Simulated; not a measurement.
# What PBE0 and CCSD(T) cost for C2H5BrZn

C2H5BrZn (SMILES [CH3][Zn][CH2]Br) has 9 atoms, and is taken here as neutral and with spin multiplicity 1. A run at the CCSD(T)/def2-SVP level (116 basis functions) finished in 32 s, on 2 threads of an Intel Xeon at 2.7 GHz.

Neighbour distances: C–Br 1.97 Å, Zn–C 1.94 to 1.96 Å, C–H 1.10 Å. Single points, computed with an electronic-structure code. Hardware for each run: 2 threads of an Intel Xeon at 2.7 GHz.

| Method | Basis | Energy (hartree) | Correlation energy (hartree) | HOMO–LUMO gap (eV) | Dipole (D) | Wall time | Notes |
| --- | --- | --- | --- | --- | --- | --- | --- |
| PBE0 | def2-TZVPD (227 functions) | −4432.14815 | – | 6.27 | 2.16 | 11 s | also forces |
| MP2 | def2-TZVPP (244 functions) | −4430.35533 | −1.47948 | – | – | 9.6 s | 16 frozen orbitals |
| CCSD(T) | def2-SVP (116 functions) | −4429.15869 | −0.93035 | – | – | 32 s | 16 frozen orbitals |

No ratio to PBE0/def2-TZVPD is drawn for MP2/def2-TZVPP or CCSD(T)/def2-SVP, since the runs differ in settings.

The CCSD(T)/def2-SVP run was launched with `dft run input.yaml --threads 2 --pin off --max-ram 4350MiB --events-out events.jsonl --progress --plain --runs-dir runs`.

Times are wall-clock times, each measured once on a shared host, where other jobs can slow it. The program was a development build of December 2026, and later builds may differ in speed. Unless noted, its times include a search for a lower state from other starts. The results hold for the settings shown, and need not be converged.
